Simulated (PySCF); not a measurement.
The cost of calculations on GeSiN2H8

GeSiN2H8 (SMILES [NH2][GeH2][NH][SiH3]) has 12 atoms, and is taken here as neutral and with spin multiplicity 1. An NMR calculation at the PBE0/pcSseg-1 level (139 basis functions) needed 18 s in PySCF, on 1 thread of an Arm Neoverse V1. Every run below took under a minute.

Neighbour distances include: Ge–N 1.81 to 1.82 Å, Si–N 1.73 Å, Ge–H 1.50 to 1.51 Å, Si–H 1.46 to 1.47 Å. NMR calculations with field gradients, run with PySCF 2.14.0 (with in-house routines). Settings: density fitting. Each one ran with 1 thread of an Arm Neoverse V1.

Method  Basis                        Mean H shielding (ppm)  HOMO–LUMO gap (eV)  Wall time  Notes
PBE     Sadlej pVTZ (216 functions)  28.33                   5.08                25 s       continuum solvent, methanol
PBE0    pcSseg-1 (139 functions)     28.68                   7.64                18 s       also fields on a grid

No ratio is drawn from the two times, since the runs differ in settings.

Times are wall-clock times, each measured once on a shared host, where other jobs can slow it. Results belong to these settings; their convergence is not shown here.
